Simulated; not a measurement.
What HF and r²SCAN cost for AlSbNH5O

AlSbNH5O has 9 atoms, and is taken here as neutral and with spin multiplicity 1. A run at the r²SCAN-D4/def2-SVP level (97 basis functions) finished in 1.8 s, on 2 threads of an Intel Xeon Platinum 8259CL (Cascade Lake). Every run below took under ten seconds.

Neighbour distances include: Al–Sb 2.87 Å, Sb–O 1.91 Å, Sb–N 2.10 Å, Al–O 1.73 Å. Single points, run with an electronic-structure code. Each one ran with 2 threads of an Intel Xeon Platinum 8259CL (Cascade Lake).

Method     Basis                    Energy (hartree)  HOMO–LUMO gap (eV)  Wall time  Notes
r²SCAN-D4  def2-SVP (97 functions)  −615.53351        4.00                1.8 s      no search from other starts; core potential
HF         STO-3G (51 functions)    −6620.93368       –                   0.64 s

No ratio is drawn from the two times, since the runs differ in settings.

The r²SCAN-D4/def2-SVP run was launched with:
    dft run input.yaml --threads 2 --pin off --max-ram 4350MiB --events-out events.jsonl --progress --plain --runs-dir runs

Each time is the wall time of a single run on a host shared with other jobs, which makes it rough. The times of the program are those of a development build of December 2026. Unless noted, its times include a search for a lower state from other starts. The results hold for the settings shown, and need not be converged.
